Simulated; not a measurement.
The cost of calculations on C2H7BSiZn

C2H7BSiZn has 12 atoms, and is taken here as neutral and with spin multiplicity 1. A run at the CCSD(T)/def2-TZVPP level (297 basis functions) finished in 3.4 min, on 4 threads of an Intel Xeon Platinum 8488C (Sapphire Rapids). Every run below took under five minutes.

Neighbour distances include: Zn–Si 2.69 Å, Zn–C 1.94 to 1.98 Å, Si–C 1.91 Å, B–Si 1.94 Å. Single points, run with an electronic-structure code. Hardware for each run: 4 threads of an Intel Xeon Platinum 8488C (Sapphire Rapids).

Method     Basis                       Energy (hartree)  Correlation energy (hartree)  HOMO–LUMO gap (eV)  Dipole (D)  Wall time  Notes
LDA        def2-TZVPP (297 functions)  −2169.05101       –                             3.40                –           1.4 s
BLYP-D4    def2-TZVPP (297 functions)  −2174.18619       –                             3.53                –           2.5 s
B97M-V     def2-TZVPP (297 functions)  −2173.73857       –                             3.98                –           7.5 s
r²SCAN-D4  def2-TZVPP (297 functions)  −2174.04623       –                             3.95                1.56        4.4 s      also forces
BHLYP-D4   def2-TZVPP (297 functions)  −2174.04714       –                             7.32                –           3.9 s
HSE06-D4   def2-TZVPP (297 functions)  −2173.63477       –                             4.68                –           4.0 s
PBE0-D4    def2-TZVPP (297 functions)  −2173.65066       –                             5.45                –           3.5 s
B2PLYP     def2-TZVPP (297 functions)  −2173.64037       –                             –                   –           6.5 s      17 frozen orbitals
MP2        def2-QZVPP (551 functions)  −2172.41633       −1.16315                      –                   –           26 s       17 frozen orbitals
RPA@PBE    def2-TZVPP (297 functions)  −2172.76929       −1.65225                      –                   –           5.5 s      17 frozen orbitals
CCSD(T)    def2-TZVPP (297 functions)  −2172.32818       −1.12994                      –                   –           3.4 min    17 frozen orbitals

With matching settings and hardware, B2PLYP/def2-TZVPP took about 4.7 times as long as LDA/def2-TZVPP, RPA@PBE/def2-TZVPP about 3.9 times and CCSD(T)/def2-TZVPP about 140 times. No ratio to LDA/def2-TZVPP is drawn for r²SCAN-D4/def2-TZVPP or MP2/def2-QZVPP, since the runs differ in settings.

The CCSD(T)/def2-TZVPP run was launched with:
    dft run in.yaml --threads 4 --pin off --events-out ev --progress --plain --max-ram 10444MiB

Each time is the wall time of a single run on a shared host, where other jobs can slow it. The program was a development build of December 2026, and later builds may differ in speed. Unless noted, its times include a search for a lower state from other starts. Results belong to these settings; their convergence is not shown here.
